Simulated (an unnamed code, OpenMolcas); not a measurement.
# How long does CCSD take for B2PH5?

B2PH5 (SMILES BBP) has 8 atoms, and is taken here as neutral and with spin multiplicity 1. A run at the CCSD/def2-SVPD level (104 basis functions) took 2.5 min in OpenMolcas, on 1 thread of an Arm Neoverse V2.

Neighbour distances: B–P 1.89 Å, B–B 1.61 Å, P–H 1.39 Å, B–H 1.17 to 1.18 Å. Single points, run with OpenMolcas 26.06. Each one ran with 1 thread of an Arm Neoverse V2.

| Method | Basis | Energy (hartree) | Correlation energy (hartree) | HOMO–LUMO gap (eV) | Dipole (D) | Wall time | Notes |
| --- | --- | --- | --- | --- | --- | --- | --- |
| PBE | cc-pVDZ (71 functions) | −393.73305 | – | 3.76 | 0.74 | 24 s | also forces |
| HF | def2-SVP (71 functions) | −392.81844 | – | 11.79 | 0.81 | 3.9 s | also forces |
| B3LYP | def2-SVP (71 functions) | −393.88045 | – | 5.37 | 0.67 | 21 s | also forces |
| PBE0 | def2-SVP (71 functions) | −393.63976 | – | 5.77 | 0.74 | 21 s | also forces |
| B2PLYP | cc-pVTZ (164 functions) | −393.84314 | – | – | – | 58 s | 7 frozen orbitals; RICD fitting |
| CCSD | def2-SVPD (104 functions) | −393.17609 | −0.35347 | – | – | 2.5 min | 7 frozen orbitals; Cholesky decomposition |

On like hardware and at like settings, PBE0/def2-SVP took about 5.5 times as long as HF/def2-SVP. No ratio to HF/def2-SVP is drawn for B2PLYP/cc-pVTZ or CCSD/def2-SVPD, since the runs differ in settings.

The geometry is the same as above. Single points, computed with the unnamed code. Hardware for each run: 1 thread of an Arm Neoverse N1.

| Method | Basis | Energy (hartree) | Correlation energy (hartree) | HOMO–LUMO gap (eV) | Dipole (D) | Notes |
| --- | --- | --- | --- | --- | --- | --- |
| PBE | cc-pVDZ (71 functions) | −393.73305 | – | 3.76 | 0.74 | also forces |
| HF | def2-SVP (71 functions) | −392.81844 | – | 11.79 | 0.81 | also forces |
| PBE0 | def2-SVP (71 functions) | −393.63976 | – | 5.77 | 0.74 | also forces |
| MP2 | pc-2 (164 functions) | −393.33885 | −0.34676 | – | – | 7 frozen orbitals; density fitting |
| CCSD | def2-SVPD (104 functions) | −393.17609 | −0.35347 | – | – | 7 frozen orbitals; also forces |

The CCSD/def2-SVPD (OpenMolcas) run was launched with `pymolcas mol.input > mol.log`.

Each time is the wall time of a single run on a shared host, where other jobs can slow it. The results hold for the settings shown, and need not be converged.
